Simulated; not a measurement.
# CH3BO3Zn at 11 levels of theory: results, times and hardware

CH3BO3Zn (SMILES [OH][Zn][O]B1CO1) has 9 atoms, and is taken here as neutral and with spin multiplicity 1. A run at the CCSD(T)/def2-TZVPP level (261 basis functions) finished in 5.6 min, on 4 threads of an Arm Neoverse V1.

Neighbour distances include: Zn–O 1.76 to 1.77 Å, C–O 1.51 Å, B–O 1.33 to 1.34 Å, B–C 1.52 Å. Single points, run with an electronic-structure code. Each one ran with 4 threads of an Arm Neoverse V1.

| Method | Basis | Energy (hartree) | Correlation energy (hartree) | HOMO–LUMO gap (eV) | Dipole (D) | Wall time | Notes |
| --- | --- | --- | --- | --- | --- | --- | --- |
| LDA | def2-TZVPP (261 functions) | −2064.91029 | – | 3.66 | – | 1.4 s |  |
| revPBE-D4 | def2-TZVPP (261 functions) | −2069.84339 | – | 3.73 | – | 2.3 s |  |
| B97M-V | def2-TZVPP (261 functions) | −2069.62568 | – | 4.06 | – | 11 s |  |
| r²SCAN-D4 | def2-TZVPP (261 functions) | −2069.87875 | – | 4.25 | 3.10 | 5.5 s | also forces |
| HSE06-D4 | def2-TZVPP (261 functions) | −2069.45490 | – | 5.23 | – | 4.2 s |  |
| PBE0-D4 | def2-TZVPP (261 functions) | −2069.47025 | – | 6.01 | – | 3.8 s |  |
| r²SCANh-D4 | def2-TZVPP (261 functions) | −2069.84456 | – | 5.10 | – | 6.5 s |  |
| B2PLYP | def2-TZVPP (261 functions) | −2069.56159 | – | – | – | 7.0 s | 14 frozen orbitals |
| MP2 | def2-QZVPP (475 functions) | −2068.53483 | −1.58186 | – | – | 24 s | 14 frozen orbitals |
| RPA@PBE | def2-TZVPP (261 functions) | −2068.90830 | −2.11077 | – | – | 7.0 s | 14 frozen orbitals |
| CCSD(T) | def2-TZVPP (261 functions) | −2068.38231 | −1.48677 | – | – | 5.6 min | 14 frozen orbitals |

With matching settings and hardware, B2PLYP/def2-TZVPP took about 5.0 times as long as LDA/def2-TZVPP, RPA@PBE/def2-TZVPP about 5.0 times and CCSD(T)/def2-TZVPP about 240 times. No ratio to LDA/def2-TZVPP is drawn for r²SCAN-D4/def2-TZVPP or MP2/def2-QZVPP, since the runs differ in settings.

The CCSD(T)/def2-TZVPP run was launched with `dft run in.yaml --threads 4 --pin off --events-out ev --progress --plain --max-ram 10444MiB`.

Times are wall-clock times, each measured once on a host shared with other jobs, which makes it rough. The times of the program are those of a development build of December 2026. Unless noted, its times include a search for a lower state from other starts. Results belong to these settings; their convergence is not shown here.
